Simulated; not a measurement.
# How long does CCSD(T) take for TaSi6?

TaSi6 has 7 atoms, and is taken here with a charge of +1 and with spin multiplicity 1. A run at the CCSD(T)/def2-SVP level (140 basis functions) needed 25 s, on 4 threads of an Arm Neoverse V2, building on an earlier run.

Neighbour distances: Ta–Si 2.50 to 3.11 Å, Si–Si 2.39 to 2.77 Å. Single points, run with an electronic-structure code. Settings: no search from other starts; core potential; started from an earlier run. Hardware for each run: 4 threads of an Arm Neoverse V2.

| Method | Basis | Energy (hartree) | Correlation energy (hartree) | HOMO–LUMO gap (eV) | Wall time | Notes |
| --- | --- | --- | --- | --- | --- | --- |
| PBE-D4 | def2-TZVP (262 functions) | −1792.93437 | – | 0.68 | 6.0 s | also forces |
| r²SCAN-D4 | def2-TZVP (262 functions) | −1793.59972 | – | 0.81 | 14 s |  |
| LC-ωPBE | def2-TZVP (262 functions) | −1793.03857 | – | 5.56 | 13 s |  |
| PBE0-D4 | def2-TZVP (262 functions) | −1793.00324 | – | 1.97 | 15 s |  |
| ωB97M-V | def2-TZVP (262 functions) | −1793.49454 | – | 5.29 | 30 s |  |
| B2PLYP | def2-TZVP (262 functions) | −1792.88291 | – | – | 18 s | 30 frozen orbitals |
| MP2 | def2-TZVP (262 functions) | −1790.72581 | −1.13710 | – | 13 s | 30 frozen orbitals |
| CCSD(T) | def2-SVP (140 functions) | −1789.92577 | −0.97165 | – | 25 s | 30 frozen orbitals |

No ratio to PBE-D4/def2-TZVP is drawn for the higher levels, since the runs differ in settings.

The CCSD(T)/def2-SVP run was launched with `dft run in.yaml --threads 4 --pin off --events-out ev --progress --plain --max-ram 4787MiB`.

Each time is the wall time of a single run on a host shared with other jobs, which makes it rough. The program was a development build of December 2026, and later builds may differ in speed. The results hold for the settings shown, and need not be converged.
